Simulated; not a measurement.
What r²SCAN and B3LYP cost for C2H9ClSi2

C2H9ClSi2 (SMILES C[SiH2]C([SiH3])Cl) has 14 atoms, and is taken here as neutral and with spin multiplicity 1. A geometry optimisation at the B3LYP-D4/def2-SVP level (127 basis functions) finished in 27 s, on 2 threads of an Intel Xeon Platinum 8488C (Sapphire Rapids).

Neighbour distances: C–Cl 1.80 Å, Si–C 1.90 to 1.91 Å, Si–H 1.46 to 1.47 Å, C–H 1.09 Å. Single points, computed with an electronic-structure code. Each one ran with 2 threads of an Intel Xeon 6975P-C (Granite Rapids).

Method     Basis                     Energy (hartree)  HOMO–LUMO gap (eV)  Wall time  Notes
r²SCAN-D4  def2-SVP (127 functions)  −1120.29389       6.26                1.9 s      no search from other starts
HF         STO-3G (46 functions)     −1105.87957       –                   0.20 s

No cost ratio is given, since the runs differ in settings.

Neighbour distances at the start: C–Cl 1.75 Å, Si–C 1.80 to 1.86 Å, Si–H 1.37 to 1.54 Å, C–H 1.08 to 1.12 Å. Geometry optimisation, computed with an electronic-structure code. Settings: def2-SVP (127 functions). B3LYP-D4 took 27 s on 2 threads of an Intel Xeon Platinum 8488C (Sapphire Rapids). Result: energy −1120.50888 hartree, dipole 1.40 D.

The B3LYP-D4/def2-SVP run was launched with:
    dft run input.yaml --threads 2 --pin off --max-ram 3072MiB --backend cpu --events-out ev --progress --plain --runs-dir out

Times are wall-clock times, each measured once on a shared host, where other jobs can slow it. The program was a development build of December 2026, and later builds may differ in speed. Unless noted, its times include a search for a lower state from other starts. Results belong to these settings; their convergence is not shown here.
